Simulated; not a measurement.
# How long does CCSD(T) take for C2H7InO3?

C2H7InO3 has 13 atoms, and is taken here as neutral and with spin multiplicity 1. A run at the CCSD(T)/def2-SVP level (131 basis functions) needed 96 s, on 2 threads of an Intel Xeon at 2.5 GHz (Skylake/Cascade Lake).

Neighbour distances include: In–O 2.00 to 2.37 Å, In–C 2.14 Å, C–O 1.34 to 1.49 Å, O–H 0.97 Å. Single points, computed with an electronic-structure code. Settings: core potential. Each one ran with 2 threads of an Intel Xeon at 2.5 GHz (Skylake/Cascade Lake).
- PBE0 (def2-SVPD, 197 functions; also forces): 21 s; energy −495.71083 hartree, HOMO–LUMO gap 6.43 eV, dipole 3.93 D
- MP2 (def2-TZVPP, 303 functions; 9 frozen orbitals): 40 s; energy −495.13174 hartree, correlation energy −1.36578 hartree
- CCSD(T) (def2-SVP, 131 functions; 9 frozen orbitals): 96 s; energy −494.39412 hartree, correlation energy −1.01013 hartree

No ratio to PBE0/def2-SVPD is drawn for MP2/def2-TZVPP or CCSD(T)/def2-SVP, since the runs differ in settings.

Another geometry was used too. Neighbour distances include: In–O 1.95 to 2.57 Å, In–C 2.21 Å, C–O 1.35 to 1.43 Å, O–H 0.96 Å. Single point, run with an electronic-structure code. Settings: def2-SVP (131 functions); no search from other starts; core potential. r²SCAN-D4 took 5.1 s on 2 threads of an Intel Xeon at 2.5 GHz (Skylake/Cascade Lake). Result: energy −495.91776 hartree.

The CCSD(T)/def2-SVP run was launched with `dft run input.yaml --threads 2 --pin off --max-ram 4350MiB --events-out events.jsonl --progress --plain --runs-dir runs`.

Times are wall-clock times, each measured once on a shared host, where other jobs can slow it. The program was a development build of December 2026, and later builds may differ in speed. Unless noted, its times include a search for a lower state from other starts. Results belong to these settings; their convergence is not shown here.
